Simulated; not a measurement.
# What PBE and PBE0 cost for C9H20BrN

C9H20BrN has 31 atoms, and is taken here with a charge of −1 and with spin multiplicity 2. A run at the PBE0-D4/def2-SVP level (272 basis functions) finished in 45 s, on 4 threads of an Arm Neoverse V1. Every run below took under a minute.

Neighbour distances: C–N 1.51 to 1.53 Å, C–C 1.52 to 1.56 Å, C–H 1.10 to 1.12 Å. No bond of normal length joins C9H20N and Br, which come within 2.40 Å. Single points, run with an electronic-structure code. Settings: def2-SVP (272 functions); unrestricted; no search from other starts. Hardware for each run: 4 threads of an Arm Neoverse V1.
- PBE-D4 (started from an earlier run): 17 s; energy −2982.30214 hartree
- PBE0-D4: 45 s; energy −2982.46010 hartree
- r²SCANh-D4 (started from an earlier run): 52 s; energy −2982.95143 hartree

No ratio to PBE-D4 is drawn for PBE0-D4 or r²SCANh-D4, because of different settings or a start from an earlier run. The highest filled level lies above zero in at least one run, where the extra charge is then held only by the finite basis.

The PBE0-D4 run was launched with `dft run in.yaml --threads 4 --pin off --events-out ev --progress --plain --max-ram 6963MiB`.

Times are wall-clock times, each measured once on a shared host, where other jobs can slow it. The program was a development build of December 2026, and later builds may differ in speed. Results belong to these settings; their convergence is not shown here.
